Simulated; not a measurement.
# The cost of calculations on C2H5ClGe

C2H5ClGe (SMILES Cl[CH]1[CH2][GeH2]1) has 9 atoms, and is taken here as neutral and with spin multiplicity 1. A run at the CCSD(T)/def2-TZVPP level (222 basis functions) needed 52 s, on 4 threads of an Intel Xeon Platinum 8488C (Sapphire Rapids). Every run below took under a minute.

Neighbour distances include: Ge–C 1.95 Å, C–Cl 1.76 Å, C–C 1.52 Å, Ge–H 1.52 Å. Single points, computed with an electronic-structure code. Each run used 4 threads of an Intel Xeon Platinum 8488C (Sapphire Rapids).

| Method | Basis | Energy (hartree) | Correlation energy (hartree) | HOMO–LUMO gap (eV) | Dipole (D) | Wall time | Notes |
| --- | --- | --- | --- | --- | --- | --- | --- |
| LDA | def2-TZVPP (222 functions) | −2611.02175 | – | 4.61 | – | 0.85 s |  |
| revPBE-D4 | def2-TZVPP (222 functions) | −2616.16701 | – | 4.67 | – | 1.2 s |  |
| B97M-V | def2-TZVPP (222 functions) | −2615.90768 | – | 5.04 | – | 4.3 s |  |
| r²SCAN-D4 | def2-TZVPP (222 functions) | −2616.32520 | – | 5.06 | 1.94 | 2.6 s | also forces |
| HSE06-D4 | def2-TZVPP (222 functions) | −2615.89565 | – | 5.81 | – | 2.4 s |  |
| LC-ωPBE | def2-TZVPP (222 functions) | −2615.96253 | – | 11.29 | – | 1.7 s |  |
| PBE0-D4 | def2-TZVPP (222 functions) | −2615.90819 | – | 6.58 | – | 1.9 s |  |
| PBE-QIDH | def2-TZVPP (222 functions) | −2615.47929 | – | – | – | 3.5 s | 16 frozen orbitals |
| MP2 | def2-QZVPP (423 functions) | −2614.64285 | −1.09683 | – | – | 15 s | 16 frozen orbitals |
| RPA@PBE | def2-TZVPP (222 functions) | −2614.71165 | −1.28206 | – | – | 2.7 s | 16 frozen orbitals |
| CCSD(T) | def2-TZVPP (222 functions) | −2614.35053 | −0.86297 | – | – | 52 s | 16 frozen orbitals |

With matching settings and hardware, PBE-QIDH/def2-TZVPP took about 2.8 times as long as revPBE-D4/def2-TZVPP, RPA@PBE/def2-TZVPP about 2.2 times and CCSD(T)/def2-TZVPP about 42 times. No ratio to revPBE-D4/def2-TZVPP is drawn for r²SCAN-D4/def2-TZVPP or MP2/def2-QZVPP, since the runs differ in settings.

Each time is the wall time of a single run on a shared host, where other jobs can slow it. The times of the program are those of a development build of December 2026. Unless noted, its times include a search for a lower state from other starts. The results hold for the settings shown, and need not be converged.
